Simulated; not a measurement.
# Timings for Cs2LiIrC6N6: PBE and r²SCAN

The system is a crystal of composition Cs2LiIrC6N6. A run at the r²SCAN level (16 atoms, 6×6×6 k mesh) needed 58 s, on 1 thread of an Intel Xeon Platinum 8259CL (Cascade Lake).

Cell: 16 atoms, space group Fm-3m, edges of 7.580 Å, angles of 60°, 19.25 Å³ per atom. Single points with forces, stress, populations and field gradients, run with an electronic-structure code. Settings: a 6×6×6 k mesh; no spin polarisation.

| Method | Basis | Gap (eV) | Pressure (GPa) | Largest force (eV/Å) | Wall time | Hardware |
| --- | --- | --- | --- | --- | --- | --- |
| PBE | PAW, 420 eV | 5.43 | 1.1 | 0.002 | 16 s | 1 thread, Intel Xeon 6975P-C (Granite Rapids) |
| r²SCAN | PAW, 500 eV | 5.85 | −1.1 | 0.905 | 58 s | 1 thread, Intel Xeon Platinum 8259CL (Cascade Lake) |

No ratio is drawn from the two times, since the runs differ in hardware and settings.

The r²SCAN run was launched with `dft run input.yaml --threads 1 --pin off --max-ram 3072MiB --backend cpu --events-out ev --progress --plain --runs-dir out`.

Each time is the wall time of a single run on a host shared with other jobs, which makes it rough. The program was a development build of December 2026, and later builds may differ in speed. Gaps are read on the k mesh, which can miss the band edges. Results belong to these settings; their convergence is not shown here.
